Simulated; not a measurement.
# Ru16H: results and run times by method

The system is a slab of composition Ru16H. A run at the r²SCAN level (17 atoms, 6×6×1 k mesh) needed 6.0 s, on one NVIDIA H100 GPU and 2 threads of an AMD EPYC 7R13 (Zen 3). Every run below took under ten seconds.

Cell: 17 atoms, edges of 5.400, 5.400 and 22.915 Å, angles of 90°, 90° and 60°. Single points with forces, run with an electronic-structure code. Settings: a 6×6×1 k mesh; no spin polarisation. Each run used one NVIDIA H100 GPU and 2 threads of an AMD EPYC 7R13 (Zen 3).
- PBE (plane waves to 420 eV with PAW): 4.7 s; no gap, largest force 0.681 eV/Å
- PBEsol (plane waves to 420 eV with PAW): 5.4 s; no gap, largest force 0.826 eV/Å
- r²SCAN (plane waves to 500 eV with PAW): 6.0 s; no gap, largest force 0.718 eV/Å

No ratio to PBE is drawn for r²SCAN, since the runs differ in settings. The forces show that the atoms are well away from equilibrium.

Each time is the wall time of a single run on a host shared with other jobs, which makes it rough. Other jobs may have used the GPU too. The times of the program are those of a development build of December 2026. Results belong to these settings; their convergence is not shown here.
